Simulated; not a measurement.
# How long does CCSD(T) take for CH6NO?

CH6NO has 9 atoms, and is taken here as neutral and with spin multiplicity 2. A run at the CCSD(T)/def2-TZVPP level (177 basis functions) took 47 s, on 4 threads of an Intel Xeon Platinum 8488C (Sapphire Rapids).

Neighbour distances: C–O 1.40 Å, O–H 0.97 Å, N–H 1.02 Å, C–H 1.09 to 1.10 Å. No bond of normal length joins CH4O and NH2, which come within 1.97 Å. Single points, computed with an electronic-structure code. Settings: unrestricted. Hardware for each run: 4 threads of an Intel Xeon Platinum 8488C (Sapphire Rapids).

| Method | Basis | Energy (hartree) | Correlation energy (hartree) | Wall time | Notes |
| --- | --- | --- | --- | --- | --- |
| BLYP-D4 | def2-TZVPP (177 functions) | −171.63433 | – | 1.6 s |  |
| PBE-D4 | def2-TZVPP (177 functions) | −171.47542 | – | 1.6 s |  |
| B97M-V | def2-TZVPP (177 functions) | −171.64581 | – | 3.4 s |  |
| r²SCAN-D4 | def2-TZVPP (177 functions) | −171.58777 | – | 1.9 s |  |
| HF | STO-3G (21 functions) | −168.39149 | – | 0.10 s |  |
| B3LYP-D4 | def2-TZVPP (177 functions) | −171.69737 | – | 1.9 s |  |
| PBE0-D4 | def2-TZVPP (177 functions) | −171.48772 | – | 1.4 s |  |
| ωB97M-V | def2-TZVPP (177 functions) | −171.60066 | – | 4.3 s |  |
| B2PLYP | def2-TZVPP (177 functions) | −171.54846 | – | 2.6 s | 3 frozen orbitals |
| MP2 | def2-QZVPP (351 functions) | −171.35780 | −0.66021 | 8.0 s | 3 frozen orbitals |
| RPA@PBE | def2-TZVPP (177 functions) | −171.67703 | −1.02873 | 3.9 s | 3 frozen orbitals |
| CCSD(T) | def2-TZVPP (177 functions) | −171.35975 | −0.67074 | 47 s | 3 frozen orbitals |

No ratio to PBE-D4/def2-TZVPP is drawn for the higher levels, because of different settings or searches for a lower state.

The CCSD(T)/def2-TZVPP run was launched with `dft run in.yaml --threads 4 --pin off --events-out ev --progress --plain --max-ram 9574MiB`.

Times are wall-clock times, each measured once on a host shared with other jobs, which makes it rough. The times of the program are those of a development build of December 2026. Unless noted, its times include a search for a lower state from other starts. The results hold for the settings shown, and need not be converged.
